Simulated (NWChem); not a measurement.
# How long does MP2 take for BGeH5SO2?

BGeH5SO2 (SMILES OB(O)[S][GeH3]) has 10 atoms, and is taken here as neutral and with spin multiplicity 1. A run at the MP2/6-31G* level (102 basis functions) took 61 s in NWChem, on 1 thread of an AMD EPYC 9R45 (Zen 5). Every run below took under five minutes.

Neighbour distances include: Ge–S 2.22 Å, B–S 1.85 Å, B–O 1.36 Å, Ge–H 1.53 to 1.54 Å. Single points with forces, computed with NWChem 7.3.0. Each one ran with 1 thread of an AMD EPYC 9R45 (Zen 5).
- HF (def2-SVP, 117 functions): 24 s; energy −2649.85050 hartree
- PBE0 (def2-SVP, 117 functions): 23 s; energy −2652.53645 hartree, HOMO–LUMO gap 7.40 eV, dipole 2.23 D
- MP2 (6-31G*, 102 functions; 17 frozen orbitals): 61 s; energy −2650.84053 hartree, correlation energy −0.79478 hartree

No ratio to HF/def2-SVP is drawn for PBE0/def2-SVP or MP2/6-31G*, since the runs differ in settings.

The MP2/6-31G* run was launched with `nwchem bgeh5o2s.nw > bgeh5o2s.out`.

Each time is the wall time of a single run on a host shared with other jobs, which makes it rough. Results belong to these settings; their convergence is not shown here.
